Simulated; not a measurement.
SrCu4N2 at 2 levels of theory: results, times and hardware

The system is a crystal of composition SrCu4N2. A run at the r²SCAN level (7 atoms, 10×10×10 k mesh) finished in 3.1 min, on 1 thread of an Arm Neoverse N1. Every run below took under ten minutes.

Cell: 7 atoms, space group I4/mmm, edges of 6.277 Å, angles of 130.7°, 130.7° and 72.3°, 19.87 Å³ per atom. Single points with forces and stress, run with an electronic-structure code. Settings: a 10×10×10 k mesh; no spin polarisation. Each one ran with 1 thread of an Arm Neoverse N1.

Method  Basis        Gap (eV)  Pressure (GPa)  Wall time  Notes
PBE     PAW, 420 eV  none      0.0             6.9 min    also bands on a path, DOS, Bader charges, populations and fields on a grid
r²SCAN  PAW, 500 eV  none      −2.4            3.1 min

No ratio is drawn from the two times, since the runs differ in settings.

The r²SCAN run was launched with:
    dft run input.yaml --threads 1 --pin off --max-ram 2560MiB --backend cpu --events-out ev --progress --plain --runs-dir out

Times are wall-clock times, each measured once on a host shared with other jobs, which makes it rough. The times of the program are those of a development build of December 2026. Results belong to these settings; their convergence is not shown here.
